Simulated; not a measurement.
# Pb4Te5 at 3 levels of theory: results, times and hardware

Pb4Te5 has 9 atoms, and is taken here with a charge of −1 and with spin multiplicity 2. A run at the PBE0-D4/def2-SVP level (234 basis functions) needed 77 s, on 4 threads of an Intel Xeon at 2.7 GHz.

Neighbour distances: Pb–Te 2.95 to 3.07 Å, Te–Te 2.75 Å. Single points, computed with an electronic-structure code. Settings: def2-SVP (234 functions); unrestricted; no search from other starts; core potential. Each one ran with 4 threads of an Intel Xeon at 2.7 GHz.
- LDA (started from an earlier run): 15 s; energy −2109.20469 hartree
- PBE-D4 (started from an earlier run): 25 s; energy −2112.25737 hartree
- PBE0-D4: 77 s; energy −2112.20654 hartree

No ratio to PBE-D4 is drawn for PBE0-D4, since the runs differ in settings. The highest filled level lies above zero in at least one run, where the extra charge is then held only by the finite basis.

The PBE0-D4 run was launched with `dft run in.yaml --threads 4 --pin off --events-out ev --progress --plain --max-ram 6963MiB`.

Each time is the wall time of a single run on a shared host, where other jobs can slow it. The times of the program are those of a development build of December 2026. Results belong to these settings; their convergence is not shown here.
